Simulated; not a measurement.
# The cost of calculations on MnBi2Te4

The system is a crystal of composition MnBi2Te4. A run at the HSE06 level (7 atoms, 6×6×6 k mesh) took 3.4 min, on 8 threads of an Arm Neoverse V2. Every run below took under five minutes.

Cell: 7 atoms, space group R-3m, edges of 13.682 Å, angles of 18.2°, 31.08 Å³ per atom. Single points, computed with an electronic-structure code. Settings: plane waves to 420 eV with PAW (an earlier set); a 6×6×6 k mesh; spin-polarised. Each one ran with 8 threads of an Arm Neoverse V2.

| Method | Gap (eV) | Pressure (GPa) | Net moment (μB) | Wall time | Notes |
| --- | --- | --- | --- | --- | --- |
| PBEsol+U | 0.42 | 0.0 | 5.00 | 12 s | U = 3.9 eV on Mn; also forces and stress |
| HSE06 | 0.88 | – | 5.00 | 3.4 min |  |

No cost ratio is given, since the runs differ in settings.

The HSE06 run was launched with `dft run input.yaml --threads 8 --pin off --max-ram 18432MiB --backend cpu --events-out ev --progress --plain --runs-dir out`.

Times are wall-clock times, each measured once on a shared host, where other jobs can slow it. The program was a development build of December 2026, and later builds may differ in speed. With spin, its times can include a search for a lower state. Gaps are read on the k mesh, which can miss the band edges. Some runs may not have reached the lowest state. The results hold for the settings shown, and need not be converged.
